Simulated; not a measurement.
# How long does CCSD(T) take for CH2AlO?

CH2AlO has 5 atoms, and is taken here with a charge of −1 and with spin multiplicity 1. A run at the CCSD(T)/def2-TZVPPD level (159 basis functions) finished in 16 s, on 2 threads of an Arm Neoverse V1. Every run below took under a minute.

Neighbour distances: Al–C 1.95 Å, C–O 1.19 Å, Al–H 1.67 to 1.86 Å. Single points, computed with an electronic-structure code. Settings: def2-TZVPPD (159 functions). Each one ran with 2 threads of an Arm Neoverse V1.
- PBE-D4: 1.5 s; energy −356.73513 hartree
- r²SCAN-D4: 3.0 s; energy −356.90398 hartree
- B3LYP-D4: 2.1 s; energy −357.02109 hartree
- PBE0-D4: 1.8 s; energy −356.74618 hartree, HOMO–LUMO gap 4.15 eV
- ωB97M-V: 7.0 s; energy −356.93002 hartree
- CCSD(T) (7 frozen orbitals): 16 s; energy −356.33374 hartree, correlation energy −0.53119 hartree

On like hardware and at like settings, r²SCAN-D4 took about 2.0 times as long as PBE-D4, ωB97M-V about 4.7 times and CCSD(T) about 11 times.

The CCSD(T) run was launched with `dft run in.yaml --threads 2 --pin off --events-out ev --progress --plain --max-ram 4352MiB`.

Times are wall-clock times, each measured once on a shared host, where other jobs can slow it. The program was a development build of December 2026, and later builds may differ in speed. Unless noted, its times include a search for a lower state from other starts. The results hold for the settings shown, and need not be converged.
